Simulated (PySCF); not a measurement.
# How long does PBE0 take for C6H9NO?

C6H9NO (SMILES CC1(NC=O)C2CC21) has 17 atoms, and is taken here as neutral and with spin multiplicity 1. A TDDFT calculation at the PBE0/def2-SVPD level (235 basis functions) finished in 34 s in PySCF, on 1 thread of an Arm Neoverse V2.

Neighbour distances include: C–O 1.20 Å, C–N 1.35 to 1.45 Å, C–C 1.49 to 1.51 Å, N–H 1.01 Å. TDDFT calculation with polarisability, computed with PySCF 2.14.0 (with in-house routines). Settings: def2-SVPD (235 functions); density fitting. PBE0 (6 singlets and 2 triplets) took 34 s on 1 thread of an Arm Neoverse V2. Result: lowest singlet excitation 5.44 eV, HOMO–LUMO gap 7.27 eV.

Neighbour distances include: C–O 1.20 Å, C–N 1.35 to 1.45 Å, C–C 1.49 to 1.51 Å, N–H 1.01 Å. NMR calculation with field gradients, run with PySCF 2.14.0 (with in-house routines). Settings: pcSseg-1 (181 functions); density fitting. B97-D took 61 s on 1 thread of an Arm Neoverse N1. Result: mean C shielding 136.1 ppm, mean H shielding 29.37 ppm, HOMO–LUMO gap 5.04 eV.

Each time is the wall time of a single run on a host shared with other jobs, which makes it rough. The results hold for the settings shown, and need not be converged.
